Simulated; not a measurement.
Timings for C15H10N6S4: PBE and PBE0

C15H10N6S4 has 35 atoms, and is taken here with a charge of +1 and with spin multiplicity 2. A run at the PBE0-D4/def2-TZVP level (859 basis functions) finished in 26 s, on one NVIDIA H100 GPU and 2 threads of an AMD EPYC 7R13 (Zen 3).

Neighbour distances: C–S 1.75 to 1.78 Å, C–N 1.18 to 1.45 Å, C–C 1.39 to 1.44 Å, C–H 1.10 to 1.12 Å. Single points, computed with an electronic-structure code. Settings: def2-TZVP (859 functions); unrestricted; no search from other starts; density fitting. Each run used one NVIDIA H100 GPU and 2 threads of an AMD EPYC 7R13 (Zen 3).

Method   Energy (hartree)  Wall time  Notes
PBE-D4   −2497.33991       17 s       started from an earlier run
PBE0-D4  −2497.45174       26 s

No ratio is drawn from the two times, since the runs differ in settings.

The PBE0-D4 run was launched with:
    dft run in.yaml --threads 2 --pin off --events-out ev --progress --plain --max-ram 32768MiB --backend cuda --devices 0, --max-vram 18GiB

Each time is the wall time of a single run on a host shared with other jobs, which makes it rough. Other jobs may have used the GPU too. The times of the program are those of a development build of December 2026. Results belong to these settings; their convergence is not shown here.
